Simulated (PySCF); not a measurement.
# Timings for C6H14P: KT2 and PBE0

C6H14P (SMILES C[PH+](C)C1CCC1) has 21 atoms, and is taken here with a charge of +1 and with spin multiplicity 1. An NMR calculation at the PBE0/pcSseg-1 level (196 basis functions) finished in 45 s in PySCF, on 1 thread of an Arm Neoverse N1. Every run below took under five minutes.

Neighbour distances: C–P 1.80 Å, C–C 1.54 to 1.55 Å, P–H 1.41 Å, C–H 1.10 Å. NMR calculations, computed with PySCF 2.14.0 (with in-house routines). Settings: pcSseg-1 (196 functions); density fitting. Each one ran with 1 thread of an Arm Neoverse N1.

| Method | Mean C shielding (ppm) | Mean H shielding (ppm) | HOMO–LUMO gap (eV) | Wall time | Notes |
| --- | --- | --- | --- | --- | --- |
| KT2 | 162.1 | 28.72 | 7.13 | 64 s |  |
| PBE0 | 166.1 | 28.91 | 9.64 | 45 s | continuum solvent, chloroform |

No cost ratio is given, since the runs differ in settings.

Times are wall-clock times, each measured once on a shared host, where other jobs can slow it. The results hold for the settings shown, and need not be converged.
